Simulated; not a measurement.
# What PBE and PBE0 cost for TiNH2Cl3

TiNH2Cl3 has 7 atoms, and is taken here with a charge of +1 and with spin multiplicity 2. A run at the PBE0-D4/def2-TZVP level (199 basis functions) needed 8.0 s, on 4 threads of an Arm Neoverse V2, building on an earlier run. Every run below took under a minute.

Neighbour distances: Ti–Cl 2.18 to 2.20 Å, Ti–N 1.83 Å, N–H 1.02 Å. Single points, run with an electronic-structure code. Settings: def2-TZVP (199 functions); unrestricted; no search from other starts; started from an earlier run. Each run used 4 threads of an Arm Neoverse V2.

| Method | Energy (hartree) | Wall time |
| --- | --- | --- |
| PBE-D4 | −2285.14647 | 5.5 s |
| r²SCAN-D4 | −2285.83378 | 13 s |
| PBE0-D4 | −2285.24204 | 8.0 s |

No ratio to PBE-D4 is drawn for r²SCAN-D4 or PBE0-D4, because of a start from an earlier run.

The PBE0-D4 run was launched with `dft run in.yaml --threads 4 --pin off --events-out ev --progress --plain --max-ram 3916MiB`.

Each time is the wall time of a single run on a host shared with other jobs, which makes it rough. The program was a development build of December 2026, and later builds may differ in speed. Results belong to these settings; their convergence is not shown here.
